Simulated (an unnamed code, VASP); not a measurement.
# The cost of calculations on WC63

The system is a supercell of composition WC63. A run at the HSE06 level (64 atoms, 1×1×1 shifted k mesh) needed 11 s in the unnamed code, on one NVIDIA GB300 GPU and 8 threads of an Arm Neoverse V2.

Cell: 64 atoms, edges of 7.108 Å, angles of 90°, 5.61 Å³ per atom. Single point with forces, populations and analysis of states, computed with the unnamed code. Settings: plane waves to 420 eV with PAW; a 1×1×1 shifted k mesh; no spin polarisation; symmetry off. HSE06 took 11 s on one NVIDIA GB300 GPU and 8 threads of an Arm Neoverse V2. Result: largest force 0.242 eV/Å.

At one k point in this cell, the results of HSE06 may be off.

Cell: 64 atoms, edges of 7.108 Å, angles of 90°, 5.61 Å³ per atom. Its atoms' positions may differ from those above. Single point with forces, stress and populations, computed with VASP 6.6.1. Settings: plane waves to 520 eV with PAW (C, W_sv); a 1×1×1 shifted k mesh; spin-polarised; symmetry off; PBEsol with 1 MPI rank on an Intel Xeon Platinum 8259CL (Cascade Lake). Result: gap 1.17 eV, pressure 20.3 GPa, largest force 0.104 eV/Å, net moment 2.00 μB.

The HSE06 run was launched with `dft run in.yaml --threads 8 --pin off --max-ram 118750MiB --runs-dir r --events-out ev --progress --plain --backend cuda --devices 0,`.

Each time is the wall time of a single run on a host shared with other jobs, which makes it rough. Other jobs may have used the GPU too. The times of the unnamed code are those of a development build of December 2026. Gaps lie between the cell's highest filled and lowest empty level on the k mesh. The 1×1×1 mesh is coarse, and a denser one would cost more. The results hold for the settings shown, and need not be converged.
